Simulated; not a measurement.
Timings for Ti4S3: PBE, RPA@PBE and more

Ti4S3 has 7 atoms, and is taken here with a charge of +1 and with spin multiplicity 2. A run at the RPA@PBE/def2-TZVP level (291 basis functions) finished in 52 s, on 4 threads of an Arm Neoverse V2, building on an earlier run.

Neighbour distances: Ti–Ti 2.51 to 2.79 Å, Ti–S 2.32 to 2.36 Å. Single points, run with an electronic-structure code. Settings: def2-TZVP (291 functions); unrestricted; no search from other starts; started from an earlier run. Each one ran with 4 threads of an Arm Neoverse V2.

Method     Energy (hartree)  Correlation energy (hartree)  Wall time  Notes
PBE-D4     −4591.19785       –                             51 s
revPBE-D4  −4591.97480       –                             49 s
r²SCAN-D4  −4592.34053       –                             53 s
PBE0-D4    −4591.26947       –                             1.7 min    also forces
MP2        −4587.99652       −1.69313                      1.9 min    35 frozen orbitals
RPA@PBE    −4589.04004       −3.30081                      52 s       35 frozen orbitals

No ratio to PBE-D4 is drawn for the higher levels, because of different settings or a start from an earlier run. ⟨S²⟩ of the unrestricted determinant reaches 4.42, against 0.75 for a pure spin state.

The RPA@PBE run was launched with:
    dft run in.yaml --threads 4 --pin off --events-out ev --progress --plain --max-ram 6963MiB

Each time is the wall time of a single run on a host shared with other jobs, which makes it rough. The program was a development build of December 2026, and later builds may differ in speed. The results hold for the settings shown, and need not be converged.
